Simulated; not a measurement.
# C4H11BN2: results and run times by method

C4H11BN2 (SMILES NB(N)C1CCC1) has 18 atoms, and is taken here as neutral and with spin multiplicity 1. A run at the r²SCAN-D4/def2-SVP level (153 basis functions) took 2.3 s, on 4 threads of an Arm Neoverse V1.

Neighbour distances include: C–C 1.53 to 1.55 Å, B–N 1.40 Å, B–C 1.60 Å, N–H 1.00 Å. Single points, computed with an electronic-structure code. Each run used 4 threads of an Arm Neoverse V1.

| Method | Basis | Energy (hartree) | Wall time | Notes |
| --- | --- | --- | --- | --- |
| r²SCAN-D4 | def2-SVP (153 functions) | −293.07232 | 2.3 s | no search from other starts |
| HF | STO-3G (46 functions) | −287.97110 | 0.20 s |  |

No cost ratio is given, since the runs differ in settings.

The r²SCAN-D4/def2-SVP run was launched with `dft run input.yaml --threads 4 --pin off --max-ram 7830MiB --events-out events.jsonl --progress --plain --runs-dir runs`.

Each time is the wall time of a single run on a host shared with other jobs, which makes it rough. The times of the program are those of a development build of December 2026. Unless noted, its times include a search for a lower state from other starts. The results hold for the settings shown, and need not be converged.
